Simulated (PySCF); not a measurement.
# What WP04 and PBE0 cost for C5H8O3S

C5H8O3S (SMILES O=S1(=O)CC=C(CO)C1) has 17 atoms, and is taken here as neutral and with spin multiplicity 1. An NMR calculation at the PBE0/pcSseg-1 level (200 basis functions) took 38 s in PySCF, on 1 thread of an Arm Neoverse V2. Every run below took under a minute.

Neighbour distances include: S–O 1.43 to 1.44 Å, C–S 1.83 to 1.84 Å, C–O 1.41 Å, C–C 1.33 to 1.51 Å. NMR calculations with field gradients, run with PySCF 2.14.0 (with in-house routines). Settings: density fitting. Each one ran with 1 thread of an Arm Neoverse V2.

| Method | Basis | Mean C shielding (ppm) | Mean H shielding (ppm) | HOMO–LUMO gap (eV) | Wall time | Notes |
| --- | --- | --- | --- | --- | --- | --- |
| PBE0 | pcSseg-1 (200 functions) | 92.0 | 27.96 | 7.28 | 38 s | also fields on a grid |
| WP04 | 6-31G (101 functions) | 101.5 | 29.68 | 6.25 | 14 s |  |

No ratio is drawn from the two times, since the runs differ in settings.

Each time is the wall time of a single run on a host shared with other jobs, which makes it rough. The results hold for the settings shown, and need not be converged.
